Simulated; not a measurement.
# Cu8Al16H: results and run times by method

The system is a supercell of composition Cu8Al16H. A run at the r²SCAN level (25 atoms, 2×2×2 k mesh) finished in 8.8 s, on 8 threads of an Arm Neoverse V1. Every run below took under a minute.

Cell: 25 atoms, edges of 7.777, 7.777 and 8.556 Å, angles of 56.6°, 56.6° and 66.7°, 14.31 Å³ per atom. Single points with forces, computed with an electronic-structure code. Settings: no spin polarisation. Each one ran with 8 threads of an Arm Neoverse V1.

| Method | Basis | k mesh | Gap (eV) | Largest force (eV/Å) | Wall time |
| --- | --- | --- | --- | --- | --- |
| PBE | PAW (an earlier set), 420 eV | 4×4×4 | none | 0.273 | 39 s |
| r²SCAN | PAW (an earlier set), 500 eV | 2×2×2 | none | 0.071 | 8.8 s |

No cost ratio is given, since the runs differ in settings.

The r²SCAN run was launched with `dft run input.yaml --threads 8 --pin off --max-ram 19783MiB --backend cpu --events-out ev --progress --plain --runs-dir out`.

Times are wall-clock times, each measured once on a shared host, where other jobs can slow it. The times of the program are those of a development build of December 2026. The 2×2×2 mesh is coarse, and a denser one would cost more. Results belong to these settings; their convergence is not shown here.
